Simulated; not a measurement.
# Timings for InAlSnSiH2: MP2 and CCSD(T)

InAlSnSiH2 has 6 atoms, and is taken here with a charge of +1 and with spin multiplicity 2. A run at the CCSD(T)/def2-SVP level (98 basis functions) finished in 39 s, on 2 threads of an Intel Xeon 6975P-C (Granite Rapids). Every run below took under five minutes.

Neighbour distances include: Sn–Si 2.58 Å, Al–Sn 2.70 Å, In–Si 2.78 Å, In–Al 2.79 Å. Single points, run with an electronic-structure code. Settings: unrestricted; core potential. Hardware for each run: 2 threads of an Intel Xeon 6975P-C (Granite Rapids).

| Method | Basis | Energy (hartree) | Correlation energy (hartree) | Wall time | Notes |
| --- | --- | --- | --- | --- | --- |
| MP2 | def2-TZVPP (212 functions) | −935.10342 | −0.73495 | 1.7 min | 18 frozen orbitals |
| CCSD(T) | def2-SVP (98 functions) | −934.53309 | −0.36421 | 39 s | 18 frozen orbitals |

No ratio is drawn from the two times, since the runs differ in settings. ⟨S²⟩ of the unrestricted determinant reaches 1.53, against 0.75 for a pure spin state. The T1 diagnostic reaches 0.052, so coupled cluster is less dependable here than usual.

The CCSD(T)/def2-SVP run was launched with `dft run input.yaml --threads 2 --pin off --max-ram 4350MiB --events-out events.jsonl --progress --plain --runs-dir runs`.

Times are wall-clock times, each measured once on a shared host, where other jobs can slow it. The program was a development build of December 2026, and later builds may differ in speed. Unless noted, its times include a search for a lower state from other starts. Results belong to these settings; their convergence is not shown here.
